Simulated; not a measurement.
# AlSi3H6F: results and run times by method

AlSi3H6F (SMILES [F][Al]1[SiH2][SiH2][SiH2]1) has 11 atoms, and is taken here as neutral and with spin multiplicity 1. A run at the CCSD(T)/def2-SVP level (116 basis functions) took 5.1 s, on 2 threads of an Intel Xeon 6975P-C (Granite Rapids).

Neighbour distances: Si–Si 2.37 Å, Al–Si 2.45 Å, Al–F 1.67 Å, Si–H 1.49 to 1.50 Å. Single points, computed with an electronic-structure code. Hardware for each run: 2 threads of an Intel Xeon 6975P-C (Granite Rapids).

| Method | Basis | Energy (hartree) | Correlation energy (hartree) | HOMO–LUMO gap (eV) | Dipole (D) | Wall time | Notes |
| --- | --- | --- | --- | --- | --- | --- | --- |
| PBE0 | def2-SVPD (167 functions) | −1213.43233 | – | 4.50 | 1.16 | 3.6 s | also forces |
| MP2 | def2-TZVPP (283 functions) | −1212.47776 | −0.68956 | – | – | 5.7 s | 21 frozen orbitals |
| CCSD(T) | def2-SVP (116 functions) | −1211.88948 | −0.61969 | – | – | 5.1 s | 21 frozen orbitals |

No ratio to PBE0/def2-SVPD is drawn for MP2/def2-TZVPP or CCSD(T)/def2-SVP, since the runs differ in settings.

Another geometry was used too. Neighbour distances: Si–Si 2.36 Å, Al–Si 2.45 Å, Al–F 1.67 Å, Si–H 1.47 to 1.48 Å. Single point, run with an electronic-structure code. Settings: def2-SVP (116 functions); no search from other starts. r²SCAN-D4 took 1.4 s on 2 threads of an Intel Xeon 6975P-C (Granite Rapids). Result: energy −1213.84102 hartree, HOMO–LUMO gap 3.06 eV.

The CCSD(T)/def2-SVP run was launched with `dft run input.yaml --threads 2 --pin off --max-ram 4350MiB --events-out events.jsonl --progress --plain --runs-dir runs`.

Each time is the wall time of a single run on a shared host, where other jobs can slow it. The times of the program are those of a development build of December 2026. Unless noted, its times include a search for a lower state from other starts. Results belong to these settings; their convergence is not shown here.
